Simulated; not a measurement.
# What PBE and PBE0 cost for Zn2S2

Zn2S2 has 4 atoms, and is taken here as neutral and with spin multiplicity 1. A run at the PBE0-D4/def2-TZVP level (170 basis functions) needed 16 s, on 4 threads of an Arm Neoverse V1. Every run below took under a minute.

Neighbour distances: Zn–S 2.52 Å, S–S 2.08 Å. Single points, run with an electronic-structure code. Settings: def2-TZVP (170 functions); no search from other starts. Each run used 4 threads of an Arm Neoverse V1.

| Method | Energy (hartree) | HOMO–LUMO gap (eV) | Wall time | Notes |
| --- | --- | --- | --- | --- |
| PBE-D4 | −4354.33745 | – | 2.1 s | started from an earlier run |
| r²SCAN-D4 | −4355.10503 | – | 6.0 s | started from an earlier run |
| PBE0-D4 | −4354.41753 | 1.13 | 16 s |  |

No ratio to PBE-D4 is drawn for r²SCAN-D4 or PBE0-D4, because of different settings or a start from an earlier run.

The PBE0-D4 run was launched with `dft run in.yaml --threads 4 --pin off --events-out ev --progress --plain --max-ram 4787MiB`.

Each time is the wall time of a single run on a shared host, where other jobs can slow it. The program was a development build of December 2026, and later builds may differ in speed. The results hold for the settings shown, and need not be converged.
